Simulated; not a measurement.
# Timings for B5N4: PBE, CCSD(T) and more

B5N4 has 9 atoms, and is taken here with a charge of +1 and with spin multiplicity 1. A run at the CCSD(T)/def2-SVP level (126 basis functions) needed 4.1 s, on 4 threads of an Intel Xeon 6975P-C (Granite Rapids), building on an earlier run. Every run below took under ten seconds.

Neighbour distances: B–N 1.28 to 1.37 Å, B–B 1.65 Å. Single points, computed with an electronic-structure code. Settings: no search from other starts; started from an earlier run. Each one ran with 4 threads of an Intel Xeon 6975P-C (Granite Rapids).

| Method | Basis | Energy (hartree) | Correlation energy (hartree) | HOMO–LUMO gap (eV) | Wall time | Notes |
| --- | --- | --- | --- | --- | --- | --- |
| PBE-D4 | def2-TZVP (279 functions) | −342.81127 | – | 3.21 | 1.8 s | also forces |
| r²SCAN-D4 | def2-TZVP (279 functions) | −343.05084 | – | 3.55 | 2.4 s |  |
| BHLYP-D4 | def2-TZVP (279 functions) | −343.08705 | – | 7.28 | 2.2 s |  |
| PBE0-D4 | def2-TZVP (279 functions) | −342.82320 | – | 5.24 | 2.5 s |  |
| ωB97M-V | def2-TZVP (279 functions) | −343.16145 | – | 9.47 | 4.7 s |  |
| MP2 | def2-TZVP (279 functions) | −342.40174 | −1.15079 | – | 2.7 s | 9 frozen orbitals |
| CCSD(T) | def2-SVP (126 functions) | −341.89740 | −1.02560 | – | 4.1 s | 9 frozen orbitals |

No ratio to PBE-D4/def2-TZVP is drawn for the higher levels, since the runs differ in settings.

The CCSD(T)/def2-SVP run was launched with `dft run in.yaml --threads 4 --pin off --events-out ev --progress --plain --max-ram 4787MiB`.

Times are wall-clock times, each measured once on a shared host, where other jobs can slow it. The times of the program are those of a development build of December 2026. Results belong to these settings; their convergence is not shown here.
